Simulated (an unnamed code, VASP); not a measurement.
# CaPb3Se4: results and run times by method

The system is a crystal of composition CaPb3Se4. A relaxation of cell and atoms at the r²SCAN+rVV10 level (8 atoms, 6×4×4 k mesh) took 3.3 h in VASP, with 1 MPI rank on an AMD EPYC (Zen 5).

Starting cell: 8 atoms, space group C2/m, edges of 4.280, 7.424 and 7.420 Å, angles of 99.7°, 106.8° and 90°, 27.78 Å³ per atom. Relaxation of cell and atoms, run with VASP 6.6.1. Settings: plane waves to 550 eV with PAW (Ca_sv, Pb_d, Se); a 6×4×4 k mesh; no spin polarisation. r²SCAN+rVV10 took 3.3 h with 1 MPI rank on an AMD EPYC (Zen 5). Result: relaxed volume 28.41 Å³/atom, gap 1.37 eV.

The time of r²SCAN+rVV10 includes a first relaxation with PBE, which took 35 min.

Starting cell: 8 atoms, space group P1, edges of 4.310, 7.336 and 7.410 Å, angles of 99.7°, 106.6° and 89.5°, 27.64 Å³ per atom. Relaxation of cell and atoms, computed with the unnamed code. Settings: plane waves to 420 eV with PAW; a 4×2×4 k mesh; no spin polarisation; PBEsol. Result: relaxed volume 27.80 Å³/atom, gap 0.98 eV.

Each step of the r²SCAN+rVV10 run was launched with `mpirun -np 1 vasp_std > vasp.out`.

Each time is the wall time of a single run on a shared host, where other jobs can slow it. Gaps are read on the k mesh, which can miss the band edges. Results belong to these settings; their convergence is not shown here.
